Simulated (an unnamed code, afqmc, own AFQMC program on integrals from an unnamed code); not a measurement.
AlH: results and run times by method

AlH has 2 atoms, and is taken here as neutral and with spin multiplicity 5, which need not be its ground state. A run at the CCSDT(Q)/cc-pVQZ level (89 basis functions) took 59 s in the unnamed code, on 1 thread of an Intel Xeon at 2.5 GHz.

Neighbour distances: Al–H 1.60 Å. Single points, computed with the unnamed code.

Method    Basis                       Energy (hartree)  Correlation energy (hartree)  Wall time  Hardware                                           Notes
BLYP      cc-pVQZ (89 functions)      −242.70423        –                             4.4 s      1 thread, Intel Xeon at 2.5 GHz                    unrestricted
PBE       cc-pVQZ (89 functions)      −242.57864        –                             4.3 s      1 thread, Intel Xeon at 2.5 GHz                    unrestricted
r²SCAN    cc-pVQZ (89 functions)      −242.70007        –                             3.5 s      1 thread, Intel Xeon at 2.5 GHz                    unrestricted
HF        cc-pVQZ (89 functions)      −242.26124        –                             1.2 s      1 thread, Intel Xeon at 2.5 GHz                    unrestricted
B3LYP     cc-pVQZ (89 functions)      −242.72746        –                             4.8 s      1 thread, Intel Xeon at 2.5 GHz                    unrestricted
PBE0      cc-pVQZ (89 functions)      −242.60589        –                             2.4 s      1 thread, Intel Xeon at 2.5 GHz                    unrestricted
ωB97M-V   cc-pVQZ (89 functions)      −242.67809        –                             6.5 s      1 thread, Intel Xeon at 2.5 GHz                    unrestricted
B2PLYP    cc-pVQZ (89 functions)      −242.58992        –                             3.3 s      1 thread, Intel Xeon at 2.5 GHz                    5 frozen orbitals; unrestricted
RPA@PBE   cc-pVQZ (89 functions)      −242.34667        −0.09470                      3.3 s      1 thread, Intel Xeon at 2.5 GHz                    5 frozen orbitals; unrestricted
CCSD(T)   cc-pVQZ (89 functions)      −242.28470        −0.02344                      6.5 s      1 thread, Intel Xeon at 2.5 GHz                    5 frozen orbitals; unrestricted
CCSD(T)   def2-QZVPP (100 functions)  −242.28550        −0.02358                      6.0 s      1 × NVIDIA H100 + 1 thread, AMD EPYC 7R13 (Zen 3)  5 frozen orbitals; unrestricted
CCSDT(Q)  cc-pVQZ (89 functions)      −242.28486        −0.02361                      59 s       1 thread, Intel Xeon at 2.5 GHz                    5 frozen orbitals; unrestricted
full CI   cc-pVDZ (23 functions)      −242.26631        –                             1.2 s      1 thread, Intel Xeon at 2.5 GHz                    5 frozen orbitals; restricted open-shell

No ratio to PBE/cc-pVQZ is drawn for the higher levels, because of different hardware or settings or searches for a lower state. CCSDT(Q)/cc-pVQZ lies 0.16 millihartree below CCSD(T)/cc-pVQZ.

The geometry is the same as above. Single point, computed with afqmc (an in-house AFQMC program). Settings: cc-pVTZ (48 functions); unrestricted; 4 correlated electrons; integrals made beforehand. AFQMC/HF (phaseless, with the HF trial state; statistical error 0.18 millihartree) result: energy −242.27987 hartree.

The CCSDT(Q)/cc-pVQZ run was launched with:
    dft run in.yaml --threads 1 --pin off --events-out ev --progress --plain --max-ram 2393MiB

Times are wall-clock times, each measured once on a shared host, where other jobs can slow it. Other jobs may have used the GPU too. The times of the unnamed code are those of a development build of December 2026. Unless noted, its times include a search for a lower state from other starts. The results hold for the settings shown, and need not be converged.
